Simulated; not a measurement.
# How long does CCSD(T) take for NaAlSiH4?

NaAlSiH4 (SMILES [Na][AlH][SiH3]) has 7 atoms, and is taken here as neutral and with spin multiplicity 1. A run at the CCSD(T)/def2-TZVPP level (172 basis functions) needed 23 s, on 2 threads of an Arm Neoverse V2.

Neighbour distances: Al–Si 2.49 Å, Na–Al 2.90 Å, Si–H 1.50 Å, Al–H 1.62 Å. Single points, computed with an electronic-structure code. Settings: def2-TZVPP (172 functions). Each one ran with 2 threads of an Arm Neoverse V2.
- PBE-D4: 1.9 s; energy −696.19761 hartree
- r²SCAN-D4: 3.8 s; energy −696.51318 hartree
- B3LYP-D4: 2.6 s; energy −696.67572 hartree
- PBE0-D4: 2.3 s; energy −696.26583 hartree, HOMO–LUMO gap 3.29 eV
- ωB97M-V: 8.5 s; energy −696.53097 hartree
- CCSD(T) (11 frozen orbitals): 23 s; energy −695.46156 hartree, correlation energy −0.44234 hartree

At the same numerical settings on the same kind of machine, r²SCAN-D4 took about 2.0 times as long as PBE-D4, ωB97M-V about 4.5 times and CCSD(T) about 12 times.

The CCSD(T) run was launched with `dft run in.yaml --threads 2 --pin off --events-out ev --progress --plain --max-ram 4352MiB`.

Times are wall-clock times, each measured once on a host shared with other jobs, which makes it rough. The times of the program are those of a development build of December 2026. Unless noted, its times include a search for a lower state from other starts. Results belong to these settings; their convergence is not shown here.
